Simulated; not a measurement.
# How long does r²SCAN take for BSiOBr?

BSiOBr has 4 atoms, and is taken here as neutral and with spin multiplicity 1. A run at the r²SCAN-D4/def2-SVP level (78 basis functions) took 1.5 s, on 1 thread of an Intel Xeon Platinum 8375C (Ice Lake).

Neighbour distances: B–Br 1.92 Å, Si–O 1.60 Å, B–O 1.31 Å. Single points, run with an electronic-structure code. Each run used 1 thread of an Intel Xeon Platinum 8375C (Ice Lake).

| Method | Basis | Energy (hartree) | HOMO–LUMO gap (eV) | Wall time | Notes |
| --- | --- | --- | --- | --- | --- |
| r²SCAN-D4 | def2-SVP (78 functions) | −2963.11037 | 0.33 | 1.5 s | no search from other starts |
| HF | STO-3G (37 functions) | −2928.38045 | – | 0.44 s |  |

No cost ratio is given, since the runs differ in settings.

The r²SCAN-D4/def2-SVP run was launched with `dft run input.yaml --threads 1 --pin off --max-ram 2610MiB --events-out events.jsonl --progress --plain --runs-dir runs`.

Each time is the wall time of a single run on a host shared with other jobs, which makes it rough. The program was a development build of December 2026, and later builds may differ in speed. Unless noted, its times include a search for a lower state from other starts. Results belong to these settings; their convergence is not shown here.
